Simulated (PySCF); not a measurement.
How long does ωB97X take for NoNH3?

NoNH3 has 5 atoms, and is taken here with a charge of +2 and with spin multiplicity 1. A run at the ωB97X level (116 basis functions) needed 8.3 s in PySCF, on 2 threads of an Arm Neoverse V2, building on an earlier run. Every run below took under ten seconds.

Neighbour distances: No–N 2.43 Å, N–H 1.03 Å. Single points with forces, computed with PySCF 2.14.0. Settings: No Stuttgart RSC 1997 with ECP60, N def2-SVP, H def2-SVP (116 functions); density fitting; started from an earlier run. Each run used 2 threads of an Arm Neoverse V2.

Method  Energy (hartree)  HOMO–LUMO gap (eV)  Wall time
HF      −1000.57181       13.99               3.8 s
ωB97X   −1004.49582       11.47               8.3 s

No cost ratio is given, because of a start from an earlier run.

The ωB97X run was launched with:
    OMP_NUM_THREADS=2 python run.py

Times are wall-clock times, each measured once on a host shared with other jobs, which makes it rough. Results belong to these settings; their convergence is not shown here.
